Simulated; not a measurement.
# Timings for C5H6F2O: r²SCAN, CCSD(T) and more

C5H6F2O (SMILES FCC1(F)C=CCO1) has 14 atoms, and is taken here as neutral and with spin multiplicity 1. A run at the CCSD(T)/def2-SVP level (142 basis functions) finished in 38 s, on 4 threads of an Arm Neoverse V1. Every run below took under a minute.

Neighbour distances: C–F 1.38 to 1.40 Å, C–O 1.39 to 1.42 Å, C–C 1.34 to 1.52 Å, C–H 1.09 to 1.11 Å. Single points, run with an electronic-structure code. Each one ran with 4 threads of an Arm Neoverse V1.
- MP2 (def2-TZVPP, 332 functions; 8 frozen orbitals): 8.7 s; energy −468.26834 hartree, correlation energy −1.53300 hartree
- CCSD(T) (def2-SVP, 142 functions; 8 frozen orbitals): 38 s; energy −467.47696 hartree, correlation energy −1.29697 hartree

No ratio is drawn from the two times, since the runs differ in settings.

Another geometry was used too. Neighbour distances: C–F 1.37 to 1.41 Å, C–O 1.38 to 1.42 Å, C–C 1.32 to 1.53 Å, C–H 1.07 to 1.10 Å. Single point, run with an electronic-structure code. Settings: def2-SVP (142 functions); no search from other starts. r²SCAN-D4 took 1.9 s on 4 threads of an Arm Neoverse V1. Result: energy −468.42730 hartree.

The CCSD(T)/def2-SVP run was launched with `dft run input.yaml --threads 4 --pin off --max-ram 7830MiB --events-out events.jsonl --progress --plain --runs-dir runs`.

Times are wall-clock times, each measured once on a shared host, where other jobs can slow it. The program was a development build of December 2026, and later builds may differ in speed. Unless noted, its times include a search for a lower state from other starts. Results belong to these settings; their convergence is not shown here.
